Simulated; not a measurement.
Timings for TaOCl3: PBE, PBE0 and more

TaOCl3 has 5 atoms, and is taken here with a charge of +1 and with spin multiplicity 2. A run at the PBE0-D4/def2-TZVP level (182 basis functions) took 24 s, on 4 threads of an Arm Neoverse N1, building on an earlier run. Every run below took under a minute.

Neighbour distances: Ta–Cl 2.30 Å, Ta–O 1.72 Å. Single points, computed with an electronic-structure code. Settings: def2-TZVP (182 functions); unrestricted; no search from other starts; core potential; started from an earlier run. Each one ran with 4 threads of an Arm Neoverse N1.

Method     Energy (hartree)  Wall time
PBE-D4     −1512.21136       9.5 s
r²SCAN-D4  −1512.70582       38 s
PBE0-D4    −1512.23877       24 s

No ratio to PBE-D4 is drawn for r²SCAN-D4 or PBE0-D4, because of a start from an earlier run.

The PBE0-D4 run was launched with:
    dft run in.yaml --threads 4 --pin off --events-out ev --progress --plain --max-ram 3916MiB

Times are wall-clock times, each measured once on a host shared with other jobs, which makes it rough. The times of the program are those of a development build of December 2026. Results belong to these settings; their convergence is not shown here.
